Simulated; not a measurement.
# The cost of calculations on GaHCl3F

GaHCl3F has 6 atoms, and is taken here as neutral and with spin multiplicity 1. A geometry optimisation at the PBE0/def2-SVP level (105 basis functions) took 16 s, on 2 threads of an Intel Xeon Platinum 8488C (Sapphire Rapids). Every run below took under a minute.

Neighbour distances at the start: Ga–Cl 2.12 to 2.21 Å, F–H 0.91 Å. No bond of normal length joins GaCl3 and HF, which come within 2.63 Å. Geometry optimisation, computed with an electronic-structure code. Settings: def2-SVP (105 functions). PBE0 took 16 s on 2 threads of an Intel Xeon Platinum 8488C (Sapphire Rapids). Result: energy −3404.52273 hartree, dipole 2.20 D.

Neighbour distances at the start: Ga–Cl 2.13 to 2.22 Å, F–H 0.93 Å. No bond of normal length joins GaCl3 and HF, which come within 2.57 Å. Geometry optimisation, computed with an electronic-structure code. Settings: def2-SVP (105 functions). B3LYP-D4 took 26 s on 2 threads of an Arm Neoverse V1. Result: energy −3405.41755 hartree, dipole 2.16 D.

The PBE0 run was launched with `dft run input.yaml --threads 2 --pin off --max-ram 3072MiB --backend cpu --events-out ev --progress --plain --runs-dir out`.

Each time is the wall time of a single run on a host shared with other jobs, which makes it rough. The times of the program are those of a development build of December 2026. Unless noted, its times include a search for a lower state from other starts. Results belong to these settings; their convergence is not shown here.
